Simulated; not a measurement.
# Timings for C6H2I2OS: HF and r²SCAN

C6H2I2OS (SMILES Ic1oc(I)c2sccc12) has 12 atoms, and is taken here as neutral and with spin multiplicity 1. A run at the r²SCAN-D4/def2-SVP level (178 basis functions) finished in 2.2 s, on 8 threads of an Arm Neoverse V2. Every run below took under ten seconds.

Neighbour distances include: C–I 2.08 Å, C–S 1.73 to 1.75 Å, C–O 1.35 Å, C–C 1.35 to 1.44 Å. Single points, computed with an electronic-structure code. Each one ran with 8 threads of an Arm Neoverse V2.
- r²SCAN-D4 (def2-SVP, 178 functions; no search from other starts; core potential): 2.2 s; energy −1298.29900 hartree, HOMO–LUMO gap 3.11 eV
- HF (STO-3G, 100 functions): 0.84 s; energy −14393.97892 hartree

No ratio is drawn from the two times, since the runs differ in settings.

The r²SCAN-D4/def2-SVP run was launched with `dft run input.yaml --threads 8 --pin off --max-ram 13920MiB --events-out events.jsonl --progress --plain --runs-dir runs`.

Each time is the wall time of a single run on a shared host, where other jobs can slow it. The program was a development build of December 2026, and later builds may differ in speed. Unless noted, its times include a search for a lower state from other starts. The results hold for the settings shown, and need not be converged.
